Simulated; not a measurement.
# What PBE and CCSD(T) cost for GaHOF

GaHOF has 4 atoms, and is taken here with a charge of −1 and with spin multiplicity 1. A run at the CCSD(T)/def2-TZVPPD level (151 basis functions) took 17 s, on 2 threads of an Arm Neoverse V1. Every run below took under a minute.

Neighbour distances: Ga–F 1.84 Å, Ga–O 1.70 Å, Ga–H 1.59 Å. Single points, run with an electronic-structure code. Settings: def2-TZVPPD (151 functions). Hardware for each run: 2 threads of an Arm Neoverse V1.
- PBE-D4: 1.6 s; energy −2100.23539 hartree
- r²SCAN-D4: 3.6 s; energy −2100.60517 hartree
- B3LYP-D4: 2.8 s; energy −2100.74970 hartree
- PBE0-D4: 2.4 s; energy −2100.25851 hartree, HOMO–LUMO gap 5.32 eV
- ωB97M-V: 8.0 s; energy −2100.53995 hartree
- CCSD(T) (11 frozen orbitals): 17 s; energy −2099.03647 hartree, correlation energy −0.77705 hartree

At the same numerical settings on the same kind of machine, r²SCAN-D4 took about 2.2 times as long as PBE-D4, ωB97M-V about 4.9 times and CCSD(T) about 10 times.

The CCSD(T) run was launched with `dft run in.yaml --threads 2 --pin off --events-out ev --progress --plain --max-ram 4352MiB`.

Times are wall-clock times, each measured once on a host shared with other jobs, which makes it rough. The program was a development build of December 2026, and later builds may differ in speed. Unless noted, its times include a search for a lower state from other starts. The results hold for the settings shown, and need not be converged.
